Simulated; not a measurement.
# What PBE and r²SCAN cost for SrTaO2

The system is a crystal of composition SrTaO2. A run at the r²SCAN level (16 atoms, 8×8×2 k mesh) needed 35 s, on 1 thread of an AMD EPYC 9R45 (Zen 5). Every run below took under a minute.

Cell: 16 atoms, space group P4/nmm, edges of 3.965, 3.965 and 15.871 Å, angles of 90°, 15.60 Å³ per atom. Single points with forces and stress, run with an electronic-structure code. Settings: no spin polarisation. Each one ran with 1 thread of an AMD EPYC 9R45 (Zen 5).

| Method | Basis | k mesh | Gap (eV) | Pressure (GPa) | Largest force (eV/Å) | Wall time |
| --- | --- | --- | --- | --- | --- | --- |
| PBE | PAW, 420 eV | 6×6×2 | none | 0.1 | 0.080 | 11 s |
| r²SCAN | PAW, 500 eV | 8×8×2 | none | −3.2 | 0.344 | 35 s |

No cost ratio is given, since the runs differ in settings.

The r²SCAN run was launched with `dft run input.yaml --threads 1 --pin off --max-ram 2560MiB --backend cpu --events-out ev --progress --plain --runs-dir out`.

Times are wall-clock times, each measured once on a host shared with other jobs, which makes it rough. The program was a development build of December 2026, and later builds may differ in speed. The results hold for the settings shown, and need not be converged.
